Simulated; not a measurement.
# Timings for C2H8BBrGaN: PBE, CCSD(T) and more

C2H8BBrGaN has 14 atoms, and is taken here with a charge of +1 and with spin multiplicity 2. A run at the CCSD(T)/def2-TZVPP level (332 basis functions) took 2.4 min, on one NVIDIA H100 GPU and 2 threads of an AMD EPYC 7R13 (Zen 3). Every run below took under five minutes.

Neighbour distances include: B–Br 1.91 Å, Ga–N 1.83 Å, Ga–B 2.09 Å, C–N 1.44 Å. Single points, computed with an electronic-structure code. Settings: unrestricted. Each run used one NVIDIA H100 GPU and 2 threads of an AMD EPYC 7R13 (Zen 3).

| Method | Basis | Energy (hartree) | Correlation energy (hartree) | Wall time | Notes |
| --- | --- | --- | --- | --- | --- |
| PBE-D4 | def2-TZVPP (332 functions) | −4658.52041 | – | 12 s |  |
| r²SCAN-D4 | def2-TZVPP (332 functions) | −4659.29072 | – | 17 s |  |
| B3LYP-D4 | def2-TZVPP (332 functions) | −4659.51633 | – | 10 s |  |
| PBE0-D4 | def2-TZVPP (332 functions) | −4658.66867 | – | 8.0 s |  |
| ωB97M-V | def2-TZVPP (332 functions) | −4659.07149 | – | 24 s |  |
| B2PLYP | def2-TZVPP (332 functions) | −4658.51027 | – | 15 s | 22 frozen orbitals |
| MP2 | def2-QZVPP (646 functions) | −4656.81928 | −1.71489 | 49 s | 22 frozen orbitals |
| CCSD(T) | def2-TZVPP (332 functions) | −4656.21702 | −1.20986 | 2.4 min | 22 frozen orbitals |

No ratio to PBE-D4/def2-TZVPP is drawn for the higher levels, because of different settings or searches for a lower state.

The CCSD(T)/def2-TZVPP run was launched with `dft run in.yaml --threads 2 --pin off --events-out ev --progress --plain --max-ram 32768MiB --backend cuda --devices 0, --max-vram 18GiB`.

Times are wall-clock times, each measured once on a shared host, where other jobs can slow it. Other jobs may have used the GPU too. The program was a development build of December 2026, and later builds may differ in speed. Unless noted, its times include a search for a lower state from other starts. The results hold for the settings shown, and need not be converged.
